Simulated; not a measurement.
# C2H11NSi: results and run times by method

C2H11NSi has 15 atoms, and is taken here as neutral and with spin multiplicity 1. A run at the CCSD(T)/def2-TZVPP level (289 basis functions) took 95 s, on 8 threads of an Arm Neoverse V2. Every run below took under five minutes.

Neighbour distances include: Si–C 1.87 Å, C–N 1.45 Å, Si–H 1.49 Å, N–H 1.01 Å. No bond of normal length joins CH6Si and CH5N, which come within 2.63 Å. The geometry need not be a minimum. Single points, computed with an electronic-structure code. Each one ran with 8 threads of an Arm Neoverse V2.

| Method | Basis | Energy (hartree) | Correlation energy (hartree) | HOMO–LUMO gap (eV) | Wall time | Notes |
| --- | --- | --- | --- | --- | --- | --- |
| BLYP-D4 | def2-TZVPP (289 functions) | −427.06228 | – | – | 1.1 s |  |
| PBE-D4 | def2-TZVPP (289 functions) | −426.78751 | – | – | 1.1 s |  |
| B97M-V | def2-TZVPP (289 functions) | −427.04723 | – | – | 4.3 s |  |
| r²SCAN-D4 | def2-TZVPP (289 functions) | −427.01548 | – | – | 2.1 s |  |
| HF | STO-3G (35 functions) | −420.53552 | – | – | 0.10 s |  |
| B3LYP-D4 | def2-TZVPP (289 functions) | −427.18125 | – | – | 1.4 s |  |
| PBE0-D4 | def2-TZVPP (289 functions) | −426.84200 | – | 7.88 | 1.5 s |  |
| ωB97M-V | def2-TZVPP (289 functions) | −427.01369 | – | – | 4.0 s |  |
| B2PLYP | def2-TZVPP (289 functions) | −426.87760 | – | – | 2.7 s | 8 frozen orbitals |
| MP2 | def2-QZVPP (571 functions) | −426.36941 | −0.77527 | – | 13 s | 8 frozen orbitals |
| RPA@PBE | def2-TZVPP (289 functions) | −426.81501 | −1.28276 | – | 2.9 s | 8 frozen orbitals |
| CCSD(T) | def2-TZVPP (289 functions) | −426.39494 | −0.81679 | – | 95 s | 8 frozen orbitals |

On like hardware and at like settings, B2PLYP/def2-TZVPP took about 2.5 times as long as PBE-D4/def2-TZVPP, RPA@PBE/def2-TZVPP about 2.8 times and CCSD(T)/def2-TZVPP about 91 times. No ratio to PBE-D4/def2-TZVPP is drawn for MP2/def2-QZVPP, since the runs differ in settings.

The CCSD(T)/def2-TZVPP run was launched with `dft run in.yaml --threads 8 --pin off --events-out ev --progress --plain --max-ram 19148MiB`.

Times are wall-clock times, each measured once on a host shared with other jobs, which makes it rough. The program was a development build of December 2026, and later builds may differ in speed. Unless noted, its times include a search for a lower state from other starts. Results belong to these settings; their convergence is not shown here.
